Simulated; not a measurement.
# How long does HSE06 take for Ge4S4?

Ge4S4 has 8 atoms, and is taken here with a charge of −1 and with spin multiplicity 2. A run at the HSE06-D4/def2-SVP level (200 basis functions) finished in 89 s, on 4 threads of an Arm Neoverse V2, building on an earlier run. Every run below took under five minutes.

Neighbour distances: Ge–S 2.47 Å. Single points, computed with an electronic-structure code. Settings: def2-SVP (200 functions); unrestricted; no search from other starts. Hardware for each run: 4 threads of an Arm Neoverse V2.
- PBE-D4 (started from an earlier run): 38 s; energy −9897.68502 hartree
- HSE06-D4 (started from an earlier run): 89 s; energy −9897.97143 hartree
- PBE0-D4: 2.3 min; energy −9897.99512 hartree

No ratio to PBE-D4 is drawn for HSE06-D4 or PBE0-D4, because of different settings or a start from an earlier run. The highest filled level lies above zero in at least one run, where the extra charge is then held only by the finite basis.

The HSE06-D4 run was launched with `dft run in.yaml --threads 4 --pin off --events-out ev --progress --plain --max-ram 4787MiB`.

Each time is the wall time of a single run on a shared host, where other jobs can slow it. The times of the program are those of a development build of December 2026. Results belong to these settings; their convergence is not shown here.
